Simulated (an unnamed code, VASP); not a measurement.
# The cost of calculations on Cs2LiI3

The system is a crystal of composition Cs2LiI3. A relaxation of cell and atoms at the r²SCAN+rVV10 level (6 atoms, 4×4×6 k mesh) needed 72 s in the unnamed code, on 2 threads of an AMD EPYC 9R45 (Zen 5).

Starting cell: 6 atoms, space group Cmmm, edges of 9.254, 9.254 and 4.693 Å, angles of 90°, 90° and 133.9°, 48.28 Å³ per atom. Relaxation of cell and atoms, run with the unnamed code. Settings: plane waves to 500 eV with PAW; a 4×4×6 k mesh; no spin polarisation. r²SCAN+rVV10 took 72 s on 2 threads of an AMD EPYC 9R45 (Zen 5). Result: relaxed volume 48.71 Å³/atom, gap 3.49 eV.

The cell is the same as at the start above. Single point with forces and stress, run with VASP 6.6.1. Settings: plane waves to 750 eV with PAW (Cs_sv, I, Li_sv); a 4×4×4 k mesh; no spin polarisation; PBEsol. Result: gap 3.26 eV, pressure 0.0 GPa, largest force 0.006 eV/Å.

The r²SCAN+rVV10 run was launched with `dft run input.yaml --threads 2 --pin off --max-ram 2211MiB --backend cpu --events-out ev --progress --plain --runs-dir out`.

Times are wall-clock times, each measured once on a shared host, where other jobs can slow it. The unnamed code was a development build of December 2026, and later builds may differ in speed. Gaps are read on the k mesh, which can miss the band edges. Results belong to these settings; their convergence is not shown here.
